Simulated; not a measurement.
# CH10Si2: results and run times by method

CH10Si2 has 13 atoms, and is taken here as neutral and with spin multiplicity 1. A run at the CCSD(T)/def2-TZVPP level (255 basis functions) needed 95 s, on 4 threads of an Arm Neoverse V1. Every run below took under five minutes.

Neighbour distances: Si–C 1.87 Å, Si–H 1.48 to 1.49 Å, C–H 1.09 Å. No bond of normal length joins CH6Si and SiH4, which come within 2.91 Å. The geometry need not be a minimum. Single points, computed with an electronic-structure code. Each run used 4 threads of an Arm Neoverse V1.

| Method | Basis | Energy (hartree) | Correlation energy (hartree) | HOMO–LUMO gap (eV) | Wall time | Notes |
| --- | --- | --- | --- | --- | --- | --- |
| BLYP-D4 | def2-TZVPP (255 functions) | −623.08231 | – | – | 2.2 s |  |
| PBE-D4 | def2-TZVPP (255 functions) | −622.73842 | – | – | 2.5 s |  |
| B97M-V | def2-TZVPP (255 functions) | −622.97029 | – | – | 9.0 s |  |
| r²SCAN-D4 | def2-TZVPP (255 functions) | −623.03079 | – | – | 4.1 s |  |
| HF | STO-3G (33 functions) | −614.41240 | – | – | 0.15 s |  |
| B3LYP-D4 | def2-TZVPP (255 functions) | −623.19016 | – | – | 2.6 s |  |
| PBE0-D4 | def2-TZVPP (255 functions) | −622.81515 | – | 9.84 | 3.0 s |  |
| ωB97M-V | def2-TZVPP (255 functions) | −623.01576 | – | – | 8.0 s |  |
| B2PLYP | def2-TZVPP (255 functions) | −622.82406 | – | – | 5.5 s | 11 frozen orbitals |
| MP2 | def2-QZVPP (497 functions) | −622.09460 | −0.49578 | – | 35 s | 11 frozen orbitals |
| RPA@PBE | def2-TZVPP (255 functions) | −622.45207 | −0.91908 | – | 4.9 s | 11 frozen orbitals |
| CCSD(T) | def2-TZVPP (255 functions) | −622.12763 | −0.54954 | – | 95 s | 11 frozen orbitals |

On like hardware and at like settings, B2PLYP/def2-TZVPP took about 2.2 times as long as PBE-D4/def2-TZVPP, RPA@PBE/def2-TZVPP about 2.0 times and CCSD(T)/def2-TZVPP about 38 times. No ratio to PBE-D4/def2-TZVPP is drawn for MP2/def2-QZVPP, since the runs differ in settings.

The CCSD(T)/def2-TZVPP run was launched with `dft run in.yaml --threads 4 --pin off --events-out ev --progress --plain --max-ram 9574MiB`.

Times are wall-clock times, each measured once on a host shared with other jobs, which makes it rough. The times of the program are those of a development build of December 2026. Unless noted, its times include a search for a lower state from other starts. Results belong to these settings; their convergence is not shown here.
